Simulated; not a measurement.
# In4P3N: results and run times by method

The system is a crystal of composition In4P3N. A run at the HSE06 level (8 atoms, 4×4×2 k mesh) needed 1.8 min, on 4 threads of an Arm Neoverse V1. Every run below took under five minutes.

Cell: 8 atoms, space group P-4m2, edges of 4.034, 4.034 and 11.219 Å, angles of 90°, 22.82 Å³ per atom. Single points with forces, stress and bands on a path, computed with an electronic-structure code. Settings: no spin polarisation. Each one ran with 4 threads of an Arm Neoverse V1.

| Method | Basis | k mesh | Gap (eV) | Pressure (GPa) | Largest force (eV/Å) | Wall time |
| --- | --- | --- | --- | --- | --- | --- |
| PBE | PAW, 420 eV | 6×6×2 | none | 2.1 | 0.037 | 15 s |
| r²SCAN | PAW, 500 eV | 6×6×2 | 0.23 | 0.0 | 0.004 | 10 s |
| HSE06 | PAW, 420 eV | 4×4×2 | 0.58 | −0.4 | 0.013 | 1.8 min |

No ratio to PBE is drawn for r²SCAN or HSE06, since the runs differ in settings.

Starting cell: 8 atoms, space group P-4m2, edges of 4.064, 4.064 and 11.376 Å, angles of 90°, 23.49 Å³ per atom. Relaxation of cell and atoms, run with an electronic-structure code. Further output: fields on a grid. Settings: plane waves to 500 eV with PAW; a 6×6×2 k mesh; no spin polarisation. r²SCAN took 34 s on 4 threads of an Arm Neoverse V1. Result: relaxed volume 22.82 Å³/atom, gap 0.23 eV.

The HSE06 run was launched with `dft run input.yaml --threads 4 --pin off --max-ram 6451MiB --backend cpu --events-out ev --progress --plain --runs-dir out`.

Times are wall-clock times, each measured once on a shared host, where other jobs can slow it. The times of the program are those of a development build of December 2026. Gaps are read on the k mesh, which can miss the band edges. Results belong to these settings; their convergence is not shown here.
